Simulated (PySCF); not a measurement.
# The cost of calculations on C5H3NS

C5H3NS (SMILES N#Cc1ccsc1) has 10 atoms, and is taken here as neutral and with spin multiplicity 1. An NMR calculation at the PBE0/pcSseg-2 level (301 basis functions) finished in 21 s in PySCF, on 1 thread of an AMD EPYC 9R45 (Zen 5). Every run below took under a minute.

Neighbour distances: C–S 1.69 to 1.71 Å, C–N 1.15 Å, C–C 1.36 to 1.42 Å, C–H 1.08 Å. NMR calculations, run with PySCF 2.14.0 (with in-house routines). Settings: pcSseg-2 (301 functions); density fitting. Each one ran with 1 thread of an AMD EPYC 9R45 (Zen 5).

| Method | Mean C shielding (ppm) | Mean H shielding (ppm) | HOMO–LUMO gap (eV) | Wall time | Notes |
| --- | --- | --- | --- | --- | --- |
| KT3 | 61.7 | 24.17 | 4.29 | 32 s |  |
| B97-2 | 54.5 | 24.01 | 5.85 | 20 s |  |
| PBE0 | 52.5 | 23.85 | 6.14 | 21 s | also field gradients |
| ωB97X-D | 50.6 | 23.92 | 9.62 | 27 s |  |

With matching settings and hardware, ωB97X-D took about 0.85 times as long as KT3. A ratio under one can come from fewer iterations or a quieter host. No ratio to KT3 is drawn for PBE0, since the runs differ in settings.

Each time is the wall time of a single run on a host shared with other jobs, which makes it rough. The results hold for the settings shown, and need not be converged.
